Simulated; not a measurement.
# How long does HSE06 take for In3Sb2N?

The system is a crystal of composition In3Sb2N. A run at the HSE06 level (6 atoms, 4×4×4 k mesh) finished in 4.4 min, on 4 threads of an Arm Neoverse V1.

Cell: 6 atoms, space group Imm2, edges of 7.421 Å, angles of 147°, 59.2° and 132.3°, 27.16 Å³ per atom. Single points with forces and stress, run with an electronic-structure code. Settings: no spin polarisation. Each run used 4 threads of an Arm Neoverse V1.
- PBE (plane waves to 420 eV with PAW; 8×8×8 mesh; also bands on a path): 29 s; no gap, pressure 1.9 GPa, largest force 0.105 eV/Å
- r²SCAN (plane waves to 500 eV with PAW; 6×6×6 mesh): 21 s; no gap, pressure 0.0 GPa, largest force 0.001 eV/Å
- HSE06 (plane waves to 420 eV with PAW; 4×4×4 mesh; also bands on a path and fields on a grid): 4.4 min; no gap, pressure −0.5 GPa, largest force 0.099 eV/Å

No ratio to PBE is drawn for r²SCAN or HSE06, since the runs differ in settings.

Starting cell: 6 atoms, space group Imm2, edges of 7.508 Å, angles of 147.1°, 59.2° and 132.3°, 28.09 Å³ per atom. Relaxation of cell and atoms, run with an electronic-structure code. Further output: fields on a grid. Settings: plane waves to 500 eV with PAW; a 6×6×6 k mesh; no spin polarisation. r²SCAN took 2.2 min on 4 threads of an Arm Neoverse V1. Result: relaxed volume 27.16 Å³/atom, no gap.

The HSE06 run was launched with `dft run input.yaml --threads 4 --pin off --max-ram 6451MiB --backend cpu --events-out ev --progress --plain --runs-dir out`.

Times are wall-clock times, each measured once on a host shared with other jobs, which makes it rough. The program was a development build of December 2026, and later builds may differ in speed. The 4×4×4 mesh is coarse, and a denser one would cost more. The results hold for the settings shown, and need not be converged.
